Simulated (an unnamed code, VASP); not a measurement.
# The cost of calculations on C6

The system is a slab of composition C6. A run at the HSE06 level (6 atoms, 9×9×1 k mesh) took 81 s in the unnamed code, on 2 threads of an Intel Xeon Platinum 8559C (Emerald Rapids).

Cell: 6 atoms, edges of 2.465, 2.465 and 39.481 Å, angles of 90°, 90° and 120°. Single points with bands on a path, computed with the unnamed code. Settings: no spin polarisation.

| Method | Basis | k mesh | Gap (eV) | Largest force (eV/Å) | Wall time | Hardware | Notes |
| --- | --- | --- | --- | --- | --- | --- | --- |
| PBE-D3(BJ) | PAW, 420 eV | 9×9×1 | none | 0.010 | 2.0 s | 2 threads, Intel Xeon Platinum 8559C (Emerald Rapids) | also forces and stress |
| r²SCAN | PAW, 500 eV | 18×18×1 | 0.01 | 0.022 | 36 s | 1 thread, Intel Xeon Platinum 8488C (Sapphire Rapids) | also forces, stress and fields on a grid |
| HSE06 | PAW, 420 eV | 9×9×1 | 0.01 | – | 81 s | 2 threads, Intel Xeon Platinum 8559C (Emerald Rapids) | also fields on a grid |

No ratio to PBE-D3(BJ) is drawn for r²SCAN or HSE06, since the runs differ in hardware or settings.

The starting cell is the same as above. Relaxations of the atoms and part of the cell, computed with the unnamed code. Further output: fields on a grid. Settings: an 18×18×1 k mesh; no spin polarisation. Each run used 1 thread of an Intel Xeon Platinum 8488C (Sapphire Rapids).

| Method | Basis | Gap (eV) | Wall time |
| --- | --- | --- | --- |
| PBE | PAW, 420 eV | none | 2.5 min |
| r²SCAN | PAW, 500 eV | none | 2.2 min |

No ratio is drawn from the two times, since the runs differ in settings.

The cell is the same as at the start above. Single points with forces and stress, run with VASP 6.6.1. Settings: no spin polarisation.

| Method | Basis | k mesh | Gap (eV) | Largest force (eV/Å) |
| --- | --- | --- | --- | --- |
| PBE-D3(BJ) | PAW (C), 520 eV | 9×9×1 | none | 0.010 |
| r²SCAN | PAW (C), 580 eV | 18×18×1 | – | 0.022 |
| HSE06 | PAW (C), 520 eV | 9×9×1 | – | 0.045 |

The HSE06 (unnamed code) run was launched with `dft run input.yaml --threads 2 --pin off --max-ram 5120MiB --backend cpu --events-out ev --progress --plain --runs-dir out`.

Times are wall-clock times, each measured once on a host shared with other jobs, which makes it rough. The unnamed code was a development build of December 2026, and later builds may differ in speed. Gaps lie between the cell's highest filled and lowest empty level on the k mesh. The results hold for the settings shown, and need not be converged.
